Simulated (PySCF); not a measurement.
C3H3NS at 2 levels of theory: results, times and hardware

The system is C3H3NS in a periodic box. A run at the G₀W₀@PBE0 level (8 atoms, 1×1×1 k mesh) took 22 s in PySCF, on 2 threads of an Intel Xeon 6975P-C (Granite Rapids), building on an earlier run. Every run below took under a minute.

Cell: 8 atoms, edges of 13.000, 13.000 and 12.000 Å, angles of 90°. Single points, computed with PySCF 2.14.0. Settings: Gaussian basis cc-pvdz (all-electron); a 1×1×1 k mesh; no spin polarisation; integrals read from an earlier run. Each run used 2 threads of an Intel Xeon 6975P-C (Granite Rapids).

Method     Gap (eV)  Correlation energy (eV/atom)  Wall time  Notes
RPA@PBE    –         −3.564                        29 s       9 frozen bands; time includes a second solve with a finite-size correction
G₀W₀@PBE0  10.80     –                             22 s       9 frozen bands

No cost ratio is given, because of a start from an earlier run. The 10.80 eV of G₀W₀@PBE0 is a quasiparticle gap; its starting point has 6.85 eV.

The G₀W₀@PBE0 run was launched with:
    OMP_NUM_THREADS=2 python -u run.py > log

Each time is the wall time of a single run on a shared host, where other jobs can slow it. Gaps lie between the cell's highest filled and lowest empty level on the k mesh. Results belong to these settings; their convergence is not shown here.
